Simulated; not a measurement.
# How long does HSE06 take for BeSi24O48?

The system is a supercell of composition BeSi24O48. A run at the HSE06 level (73 atoms, 1×1×1 shifted k mesh) needed 30 s, on one NVIDIA H100 GPU and 2 threads of an AMD EPYC 7R13 (Zen 3).

Cell: 73 atoms, edges of 9.902, 9.902 and 10.886 Å, angles of 90°, 90° and 120°, 12.66 Å³ per atom. Single points with forces, populations and analysis of states, computed with an electronic-structure code. Settings: a 1×1×1 shifted k mesh; no spin polarisation; symmetry off.
- LDA (plane waves to 420 eV with PAW): 2.8 s on one NVIDIA H100 GPU and 5 threads of an AMD EPYC 7R13 (Zen 3); gap 4.22 eV, largest force 0.381 eV/Å
- PBE (plane waves to 420 eV with PAW): 3.0 s on one NVIDIA H100 GPU and 5 threads of an AMD EPYC 7R13 (Zen 3); gap 4.48 eV, largest force 0.174 eV/Å
- r²SCAN (plane waves to 500 eV with PAW): 11 s on one NVIDIA H100 GPU and 2 threads of an AMD EPYC 7R13 (Zen 3); gap 4.95 eV, largest force 0.356 eV/Å
- HSE06 (plane waves to 420 eV with PAW): 30 s on one NVIDIA H100 GPU and 2 threads of an AMD EPYC 7R13 (Zen 3); gap 5.85 eV, largest force 0.440 eV/Å
- PBE0 (plane waves to 420 eV with PAW): 15 s on one NVIDIA H100 GPU and 5 threads of an AMD EPYC 7R13 (Zen 3); gap 6.62 eV, largest force 0.451 eV/Å

No ratio to PBE is drawn for r²SCAN, HSE06 or PBE0, because of different hardware or settings or a GPU on a shared host. The gap is 1.37 eV wider with HSE06 than with PBE.

The HSE06 run was launched with `dft run in.yaml --threads 2 --pin off --max-ram 30400MiB --runs-dir r --events-out ev --progress --plain --backend cuda --devices 0, --max-vram 18GiB`.

Times are wall-clock times, each measured once on a shared host, where other jobs can slow it. Other jobs may have used the GPU too. The times of the program are those of a development build of December 2026. Gaps lie between the cell's highest filled and lowest empty level on the k mesh. The 1×1×1 mesh is coarse, and a denser one would cost more. Results belong to these settings; their convergence is not shown here.
